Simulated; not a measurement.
# How long does CCSD(T) take for CH6OSSi?

CH6OSSi has 10 atoms, and is taken here as neutral and with spin multiplicity 1. A run at the CCSD(T)/def2-TZVPP level (230 basis functions) needed 64 s, on 4 threads of an Arm Neoverse V2.

Neighbour distances include: Si–S 2.14 Å, Si–O 1.65 Å, Si–C 1.85 Å, S–H 1.34 Å. The geometry need not be a minimum. Single points, computed with an electronic-structure code. Each one ran with 4 threads of an Arm Neoverse V2.

| Method | Basis | Energy (hartree) | Correlation energy (hartree) | HOMO–LUMO gap (eV) | Wall time | Notes |
| --- | --- | --- | --- | --- | --- | --- |
| LDA | def2-TZVPP (230 functions) | −801.32190 | – | – | 0.95 s |  |
| PBE-D4 | def2-TZVPP (230 functions) | −804.33692 | – | – | 1.5 s |  |
| B97M-V | def2-TZVPP (230 functions) | −804.59861 | – | – | 6.5 s |  |
| r²SCAN-D4 | def2-TZVPP (230 functions) | −804.68153 | – | – | 3.1 s |  |
| HF | STO-3G (34 functions) | −793.56679 | – | – | 0.15 s |  |
| B3LYP-D4 | def2-TZVPP (230 functions) | −804.85053 | – | – | 1.9 s |  |
| PBE0-D4 | def2-TZVPP (230 functions) | −804.40821 | – | 8.04 | 2.2 s |  |
| ωB97M-V | def2-TZVPP (230 functions) | −804.70029 | – | – | 6.0 s |  |
| B2PLYP | def2-TZVPP (230 functions) | −804.45855 | – | – | 3.5 s | 12 frozen orbitals |
| MP2 | def2-QZVPP (434 functions) | −803.66781 | −0.77918 | – | 14 s | 12 frozen orbitals |
| RPA@PBE | def2-TZVPP (230 functions) | −804.01983 | −1.20763 | – | 3.3 s | 12 frozen orbitals |
| CCSD(T) | def2-TZVPP (230 functions) | −803.65950 | −0.79711 | – | 64 s | 12 frozen orbitals |

At the same numerical settings on the same kind of machine, B2PLYP/def2-TZVPP took about 2.3 times as long as PBE-D4/def2-TZVPP, RPA@PBE/def2-TZVPP about 2.2 times and CCSD(T)/def2-TZVPP about 42 times. No ratio to PBE-D4/def2-TZVPP is drawn for MP2/def2-QZVPP, since the runs differ in settings.

The CCSD(T)/def2-TZVPP run was launched with `dft run in.yaml --threads 4 --pin off --events-out ev --progress --plain --max-ram 9574MiB`.

Times are wall-clock times, each measured once on a host shared with other jobs, which makes it rough. The program was a development build of December 2026, and later builds may differ in speed. Unless noted, its times include a search for a lower state from other starts. Results belong to these settings; their convergence is not shown here.
